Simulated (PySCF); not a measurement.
Timings for C4H7O2: B97-2 and PBE0

C4H7O2 (SMILES CCCC(=O)[O-]) has 13 atoms, and is taken here with a charge of −1 and with spin multiplicity 1. An NMR calculation at the PBE0/pcseg-1 level (119 basis functions) finished in 17 s in PySCF, on 1 thread of an Arm Neoverse V2. Every run below took under a minute.

Neighbour distances: C–O 1.24 Å, C–C 1.52 to 1.59 Å, C–H 1.09 to 1.10 Å. NMR calculations, computed with PySCF 2.14.0 (with in-house routines). Settings: density fitting. Each one ran with 1 thread of an Arm Neoverse V2.

Method  Basis                    Mean C shielding (ppm)  Mean H shielding (ppm)  HOMO–LUMO gap (eV)  Wall time  Notes
B97-2   STO-3G (37 functions)    190.6                   32.61                   7.65                2.8 s      also field gradients
PBE0    pcseg-1 (119 functions)  129.6                   30.44                   7.98                17 s       continuum solvent, water

No cost ratio is given, since the runs differ in settings.

Each time is the wall time of a single run on a shared host, where other jobs can slow it. Results belong to these settings; their convergence is not shown here.
